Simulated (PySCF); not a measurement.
# How long does PBE0 take for C5H8F2O2?

C5H8F2O2 (SMILES CC(=O)COCC(F)F) has 17 atoms, and is taken here as neutral and with spin multiplicity 1. A run at the PBE0/def2-SVP level (166 basis functions) took 10 s in PySCF, on 1 thread of an AMD EPYC 7B13 (Zen 3).

Neighbour distances: C–F 1.35 Å, C–O 1.20 to 1.42 Å, C–C 1.50 to 1.53 Å, C–H 1.09 to 1.10 Å. Single point, computed with PySCF 2.14.0 (with in-house routines). Settings: def2-SVP (166 functions); density fitting; continuum solvent, dichloromethane. PBE0 took 10 s on 1 thread of an AMD EPYC 7B13 (Zen 3). Result: energy −544.47924 hartree, HOMO–LUMO gap 6.53 eV, dipole 3.48 D.

The geometry is the same as above. NMR calculation, computed with PySCF 2.14.0 (with in-house routines). Settings: pcSseg-1 (193 functions); density fitting; continuum solvent, dichloromethane. KT3 took 21 s on 1 thread of an AMD EPYC 7B13 (Zen 3). Result: mean C shielding 83.5 ppm, mean H shielding 28.03 ppm, HOMO–LUMO gap 4.02 eV.

Times are wall-clock times, each measured once on a host shared with other jobs, which makes it rough. Results belong to these settings; their convergence is not shown here.
